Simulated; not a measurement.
# SiP2N2H8 at 2 levels of theory: results, times and hardware

SiP2N2H8 has 13 atoms, and is taken here with a charge of +1 and with spin multiplicity 2. A run at the ωB97M-V/cc-pVTZ-DK level (274 basis functions) took 31 s, on 4 threads of an Arm Neoverse V1.

Neighbour distances include: Si–P 2.25 to 2.26 Å, P–N 1.71 Å, Si–N 1.73 Å, P–H 1.42 to 1.43 Å. Single points with forces, run with an electronic-structure code. Settings: unrestricted. Hardware for each run: 4 threads of an Arm Neoverse V1.
- HF (ANO-RCC-VTZP, 274 functions; density fitting): 50 s; energy −1086.11035 hartree
- ωB97M-V (cc-pVTZ-DK, 274 functions; no search from other starts): 31 s; energy −1088.48770 hartree

No ratio is drawn from the two times, since the runs differ in settings.

The ωB97M-V/cc-pVTZ-DK run was launched with `dft run in.yaml --threads 4 --pin off --events-out ev --progress --plain --max-ram 10444MiB`.

Each time is the wall time of a single run on a host shared with other jobs, which makes it rough. The program was a development build of December 2026, and later builds may differ in speed. Unless noted, its times include a search for a lower state from other starts. The results hold for the settings shown, and need not be converged.
